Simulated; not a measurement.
# What r²SCAN and CCSD(T) cost for C4H6F4O

C4H6F4O (SMILES CC(O)(CF)C(F)(F)F) has 15 atoms, and is taken here as neutral and with spin multiplicity 1. A run at the CCSD(T)/def2-SVP level (156 basis functions) took 90 s, on 4 threads of an Arm Neoverse V1. Every run below took under five minutes.

Neighbour distances include: C–F 1.35 to 1.39 Å, C–O 1.41 Å, C–C 1.52 to 1.55 Å, O–H 0.98 Å. Single points, computed with an electronic-structure code. Each one ran with 4 threads of an Arm Neoverse V1.

| Method | Basis | Energy (hartree) | Correlation energy (hartree) | Wall time | Notes |
| --- | --- | --- | --- | --- | --- |
| MP2 | def2-TZVPP (363 functions) | −629.76095 | −1.90366 | 13 s | 9 frozen orbitals |
| CCSD(T) | def2-SVP (156 functions) | −628.65386 | −1.55924 | 90 s | 9 frozen orbitals |

No ratio is drawn from the two times, since the runs differ in settings.

Another geometry was used too. Neighbour distances include: C–F 1.34 to 1.36 Å, C–O 1.40 Å, C–C 1.53 to 1.55 Å, O–H 0.97 Å. Single point, computed with an electronic-structure code. Settings: def2-SVP (156 functions); no search from other starts. r²SCAN-D4 took 2.4 s on 4 threads of an Arm Neoverse V1. Result: energy −629.86855 hartree.

The CCSD(T)/def2-SVP run was launched with `dft run input.yaml --threads 4 --pin off --max-ram 7830MiB --events-out events.jsonl --progress --plain --runs-dir runs`.

Each time is the wall time of a single run on a shared host, where other jobs can slow it. The program was a development build of December 2026, and later builds may differ in speed. Unless noted, its times include a search for a lower state from other starts. The results hold for the settings shown, and need not be converged.
